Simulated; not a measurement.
# How long does HSE06 take for NaAlTe2?

The system is a crystal of composition NaAlTe2. A run at the HSE06 level (4 atoms, 6×6×2 k mesh) took 2.2 min, on 4 threads of an Arm Neoverse N1. Every run below took under five minutes.

Cell: 4 atoms, space group P3m1, edges of 4.424, 4.424 and 8.486 Å, angles of 90°, 90° and 120°, 35.95 Å³ per atom. Single points with forces, stress and bands on a path, run with an electronic-structure code. Settings: no spin polarisation. Each one ran with 4 threads of an Arm Neoverse N1.
- PBE (plane waves to 420 eV with PAW; 6×6×4 mesh): 5.5 s; no gap, pressure 0.1 GPa, largest force 0.195 eV/Å
- r²SCAN (plane waves to 500 eV with PAW; 6×6×4 mesh): 11 s; gap 0.16 eV, pressure −0.7 GPa, largest force 0.002 eV/Å
- HSE06 (plane waves to 420 eV with PAW; 6×6×2 mesh): 2.2 min; gap 0.44 eV, pressure −0.7 GPa, largest force 0.075 eV/Å

No ratio to PBE is drawn for r²SCAN or HSE06, since the runs differ in settings.

The HSE06 run was launched with `dft run input.yaml --threads 4 --pin off --max-ram 3686MiB --backend cpu --events-out ev --progress --plain --runs-dir out`.

Times are wall-clock times, each measured once on a shared host, where other jobs can slow it. The program was a development build of December 2026, and later builds may differ in speed. Gaps are read on the k mesh, which can miss the band edges. The results hold for the settings shown, and need not be converged.
